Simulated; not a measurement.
Timings for YCu3S3: PBE, HSE06 and more

The system is a crystal of composition YCu3S3. A run at the HSE06 level (14 atoms, 4×4×4 k mesh) took 6.7 min, on one NVIDIA H100 GPU and 2 threads of an AMD EPYC 7R13 (Zen 3).

Cell: 14 atoms, space group R-3, edges of 6.657, 6.657 and 7.442 Å, angles of 90°, 116.6° and 120°, 17.47 Å³ per atom. Single points with forces, stress and bands on a path, run with an electronic-structure code. Settings: no spin polarisation. Each run used one NVIDIA H100 GPU and 2 threads of an AMD EPYC 7R13 (Zen 3).

Method  Basis        k mesh  Gap (eV)  Pressure (GPa)  Largest force (eV/Å)  Wall time  Notes
PBE     PAW, 420 eV  6×6×6   1.26      1.5             0.118                 49 s
r²SCAN  PAW, 500 eV  6×6×6   1.50      0.0             0.001                 48 s       also fields on a grid
HSE06   PAW, 420 eV  4×4×4   2.21      1.5             0.307                 6.7 min
PBE0    PAW, 420 eV  4×4×4   2.89      1.4             0.311                 11 min     also fields on a grid

No ratio to PBE is drawn for r²SCAN, HSE06 or PBE0, since the runs differ in settings. A busy host probably lengthened the runs of PBE and r²SCAN.

Starting cell: 14 atoms, space group R-3, edges of 6.704, 6.704 and 7.463 Å, angles of 90°, 116.7° and 120°, 17.74 Å³ per atom. Relaxation of cell and atoms, computed with an electronic-structure code. Further output: fields on a grid. Settings: plane waves to 500 eV with PAW; a 6×6×6 k mesh; no spin polarisation. r²SCAN took 1.7 min on one NVIDIA H100 GPU and 2 threads of an AMD EPYC 7R13 (Zen 3). Result: relaxed volume 17.47 Å³/atom, gap 1.50 eV.

Each time is the wall time of a single run on a host shared with other jobs, which makes it rough. Other jobs may have used the GPU too. The program was a development build of December 2026, and later builds may differ in speed. Gaps are read on the k mesh, which can miss the band edges. The results hold for the settings shown, and need not be converged.
